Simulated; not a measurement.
# The cost of calculations on C5H4BNO

C5H4BNO (SMILES Bc1nc(C#C)co1) has 12 atoms, and is taken here as neutral and with spin multiplicity 1. A run at the CCSD(T)/def2-SVP level (132 basis functions) needed 34 s, on 2 threads of an Arm Neoverse V2. Every run below took under a minute.

Neighbour distances include: C–O 1.33 to 1.39 Å, C–N 1.31 to 1.37 Å, C–C 1.21 to 1.43 Å, B–C 1.53 Å. Single points, computed with an electronic-structure code. Hardware for each run: 2 threads of an Arm Neoverse V2.

| Method | Basis | Energy (hartree) | Correlation energy (hartree) | Wall time | Notes |
| --- | --- | --- | --- | --- | --- |
| MP2 | def2-TZVPP (304 functions) | −346.97475 | −1.28599 | 11 s | 8 frozen orbitals |
| CCSD(T) | def2-SVP (132 functions) | −346.42943 | −1.13462 | 34 s | 8 frozen orbitals |

No ratio is drawn from the two times, since the runs differ in settings.

Another geometry was used too. Neighbour distances include: C–O 1.33 to 1.37 Å, C–N 1.31 to 1.36 Å, C–C 1.20 to 1.41 Å, B–C 1.53 Å. Single point, computed with an electronic-structure code. Settings: def2-SVP (132 functions); no search from other starts. r²SCAN-D4 took 2.0 s on 2 threads of an Arm Neoverse V2. Result: energy −347.19771 hartree, HOMO–LUMO gap 3.34 eV.

The CCSD(T)/def2-SVP run was launched with `dft run input.yaml --threads 2 --pin off --max-ram 5220MiB --events-out events.jsonl --progress --plain --runs-dir runs`.

Times are wall-clock times, each measured once on a host shared with other jobs, which makes it rough. The times of the program are those of a development build of December 2026. Unless noted, its times include a search for a lower state from other starts. The results hold for the settings shown, and need not be converged.
